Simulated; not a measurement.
# How long does CCSD(T) take for ZnH2SO?

ZnH2SO has 5 atoms, and is taken here as neutral and with spin multiplicity 1. A run at the CCSD(T)/def2-TZVPP level (165 basis functions) took 46 s, on 2 threads of an Arm Neoverse V1. Every run below took under a minute.

Neighbour distances: S–O 1.48 Å, S–H 1.38 Å. No bond of normal length joins H2SO and Zn, which come within 2.92 Å. Single points, run with an electronic-structure code. Settings: def2-TZVPP (165 functions). Each run used 2 threads of an Arm Neoverse V1.
- PBE-D4: 2.0 s; energy −2253.49820 hartree
- r²SCAN-D4: 4.3 s; energy −2253.92236 hartree
- B3LYP-D4: 2.9 s; energy −2254.08676 hartree
- PBE0-D4: 3.0 s; energy −2253.53700 hartree, HOMO–LUMO gap 5.30 eV
- ωB97M-V: 11 s; energy −2253.85676 hartree
- CCSD(T) (15 frozen orbitals): 46 s; energy −2252.27488 hartree, correlation energy −0.93287 hartree

On like hardware and at like settings, r²SCAN-D4 took about 2.1 times as long as PBE-D4, ωB97M-V about 5.3 times and CCSD(T) about 23 times.

The CCSD(T) run was launched with `dft run in.yaml --threads 2 --pin off --events-out ev --progress --plain --max-ram 4352MiB`.

Each time is the wall time of a single run on a shared host, where other jobs can slow it. The times of the program are those of a development build of December 2026. Unless noted, its times include a search for a lower state from other starts. Results belong to these settings; their convergence is not shown here.
